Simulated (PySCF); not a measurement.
# C5H13OPSi at 2 levels of theory: results, times and hardware

C5H13OPSi (SMILES COC1CCP([SiH3])C1) has 21 atoms, and is taken here as neutral and with spin multiplicity 1. An NMR calculation at the PBE0/pcSseg-1 level (215 basis functions) took 44 s in PySCF, on 1 thread of an Arm Neoverse V2. Every run below took under a minute.

Neighbour distances include: Si–P 2.28 Å, C–P 1.88 to 1.90 Å, C–O 1.39 to 1.41 Å, C–C 1.52 to 1.53 Å. NMR calculations, computed with PySCF 2.14.0 (with in-house routines). Settings: pcSseg-1 (215 functions); density fitting. Each run used 1 thread of an Arm Neoverse V2.

| Method | Mean C shielding (ppm) | Mean H shielding (ppm) | HOMO–LUMO gap (eV) | Wall time | Notes |
| --- | --- | --- | --- | --- | --- |
| PBE0 | 138.5 | 28.49 | 6.81 | 44 s | continuum solvent, cyclohexane |
| ωB97X-D | 139.1 | 28.69 | 10.32 | 52 s |  |

No cost ratio is given, since the runs differ in settings.

Times are wall-clock times, each measured once on a host shared with other jobs, which makes it rough. Results belong to these settings; their convergence is not shown here.
